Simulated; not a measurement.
# Timings for InH2SeCl3: BLYP and PBE0

InH2SeCl3 has 7 atoms, and is taken here with a charge of −1 and with spin multiplicity 2. A run at the PBE0/def2-SVPD level (170 basis functions) finished in 5.7 s, on 2 threads of an Intel Xeon 6975P-C (Granite Rapids). Every run below took under a minute.

Neighbour distances: In–Se 2.85 Å, In–Cl 2.34 to 2.35 Å, Se–H 1.47 Å. Single point, computed with an electronic-structure code. Settings: def2-SVPD (170 functions); unrestricted; no search from other starts; core potential. PBE0 took 5.7 s on 2 threads of an Intel Xeon 6975P-C (Granite Rapids). Result: energy −3972.24590 hartree.

Another geometry was used too. Neighbour distances: In–Se 2.84 Å, In–Cl 2.32 to 2.33 Å, Se–H 1.47 Å. Single point with forces, computed with an electronic-structure code. Settings: def2-TZVPD (269 functions); unrestricted; core potential. BLYP took 14 s on 4 threads of an Intel Xeon Platinum 8259CL (Cascade Lake). Result: energy −3973.70829 hartree.

The PBE0/def2-SVPD run was launched with `dft run input.yaml --threads 2 --pin off --max-ram 5220MiB --events-out events.jsonl --progress --plain --runs-dir runs`.

Times are wall-clock times, each measured once on a host shared with other jobs, which makes it rough. The times of the program are those of a development build of December 2026. Unless noted, its times include a search for a lower state from other starts. The results hold for the settings shown, and need not be converged.
